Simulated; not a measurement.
# Timings for CH7BO2Si: r²SCAN and PBE0

CH7BO2Si (SMILES CB(O)O[SiH3]) has 12 atoms, and is taken here as neutral and with spin multiplicity 3, which need not be its ground state. A run at the PBE0/def2-TZVPD level (260 basis functions) needed 2.7 min, on 2 threads of an Arm Neoverse V1. Every run below took under five minutes.

Neighbour distances include: Si–O 1.67 Å, B–O 1.36 to 1.38 Å, B–C 1.57 Å, Si–H 1.49 Å. Single point, run with an electronic-structure code. Settings: def2-TZVPD (260 functions); unrestricted. PBE0 took 2.7 min on 2 threads of an Arm Neoverse V1. Result: energy −506.72756 hartree.

Another geometry was used too. Neighbour distances include: Si–O 1.61 Å, B–O 1.35 Å, B–C 1.59 Å, Si–H 1.46 to 1.47 Å. Single point, run with an electronic-structure code. Settings: def2-SVP (109 functions); unrestricted; no search from other starts. r²SCAN-D4 took 4.8 s on 2 threads of an Arm Neoverse V1. Result: energy −506.58909 hartree.

The PBE0/def2-TZVPD run was launched with `dft run input.yaml --threads 2 --pin off --max-ram 4350MiB --events-out events.jsonl --progress --plain --runs-dir runs`.

Times are wall-clock times, each measured once on a shared host, where other jobs can slow it. The times of the program are those of a development build of December 2026. Unless noted, its times include a search for a lower state from other starts. Results belong to these settings; their convergence is not shown here.
